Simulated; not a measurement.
# How long does PBE0 take for CH6AlO?

CH6AlO has 9 atoms, and is taken here with a charge of −1 and with spin multiplicity 3, which need not be its ground state. A run at the PBE0-D4/def2-TZVPD level (174 basis functions) took 9.5 s, on 4 threads of an Arm Neoverse V1.

Neighbour distances: Al–O 1.78 Å, C–O 1.38 Å, Al–H 1.63 to 1.65 Å, C–H 1.10 to 1.11 Å. Single points, computed with an electronic-structure code. Settings: def2-TZVPD (174 functions); unrestricted; no search from other starts. Each one ran with 4 threads of an Arm Neoverse V1.

| Method | Energy (hartree) | Wall time | Notes |
| --- | --- | --- | --- |
| PBE-D4 | −359.04038 | 8.0 s | started from an earlier run |
| r²SCAN-D4 | −359.21885 | 14 s | started from an earlier run |
| PBE0-D4 | −359.05597 | 9.5 s |  |

No ratio to PBE-D4 is drawn for r²SCAN-D4 or PBE0-D4, because of different settings or a start from an earlier run. The highest filled level lies above zero in at least one run, where the extra charge is then held only by the finite basis.

The PBE0-D4 run was launched with `dft run in.yaml --threads 4 --pin off --events-out ev --progress --plain --max-ram 3916MiB`.

Each time is the wall time of a single run on a host shared with other jobs, which makes it rough. The times of the program are those of a development build of December 2026. Results belong to these settings; their convergence is not shown here.
